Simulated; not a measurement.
# What HF and r²SCAN cost for SiPNH5O

SiPNH5O (SMILES N[P]O[SiH3]) has 9 atoms, and is taken here as neutral and with spin multiplicity 2. A run at the r²SCAN-D4/def2-SVP level (89 basis functions) finished in 2.3 s, on 2 threads of an Arm Neoverse V1. Every run below took under ten seconds.

Neighbour distances include: P–O 1.63 Å, P–N 1.69 Å, Si–O 1.63 Å, Si–H 1.46 Å. Single points, computed with an electronic-structure code. Settings: unrestricted. Each run used 2 threads of an Arm Neoverse V1.

| Method | Basis | Energy (hartree) | Wall time | Notes |
| --- | --- | --- | --- | --- |
| r²SCAN-D4 | def2-SVP (89 functions) | −763.41940 | 2.3 s | no search from other starts |
| HF | STO-3G (33 functions) | −752.99937 | 0.16 s |  |

No cost ratio is given, since the runs differ in settings.

The r²SCAN-D4/def2-SVP run was launched with `dft run input.yaml --threads 2 --pin off --max-ram 4350MiB --events-out events.jsonl --progress --plain --runs-dir runs`.

Each time is the wall time of a single run on a host shared with other jobs, which makes it rough. The times of the program are those of a development build of December 2026. Unless noted, its times include a search for a lower state from other starts. Results belong to these settings; their convergence is not shown here.
